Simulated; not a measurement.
# C2H8BCaO: results and run times by method

C2H8BCaO has 13 atoms, and is taken here with a charge of +1 and with spin multiplicity 1. A run at the r²SCAN-D4/def2-SVP level (120 basis functions) took 2.4 s, on 2 threads of an Arm Neoverse V2. Every run below took under ten seconds.

Neighbour distances include: Ca–O 2.11 Å, Ca–C 2.73 Å, Ca–B 2.38 Å, B–O 1.36 Å. Single points, run with an electronic-structure code. Each one ran with 2 threads of an Arm Neoverse V2.
- r²SCAN-D4 (def2-SVP, 120 functions; no search from other starts): 2.4 s; energy −858.12445 hartree
- HF (STO-3G, 41 functions): 0.18 s; energy −847.50970 hartree

No cost ratio is given, since the runs differ in settings.

The r²SCAN-D4/def2-SVP run was launched with `dft run input.yaml --threads 2 --pin off --max-ram 4350MiB --events-out events.jsonl --progress --plain --runs-dir runs`.

Times are wall-clock times, each measured once on a shared host, where other jobs can slow it. The program was a development build of December 2026, and later builds may differ in speed. Unless noted, its times include a search for a lower state from other starts. Results belong to these settings; their convergence is not shown here.
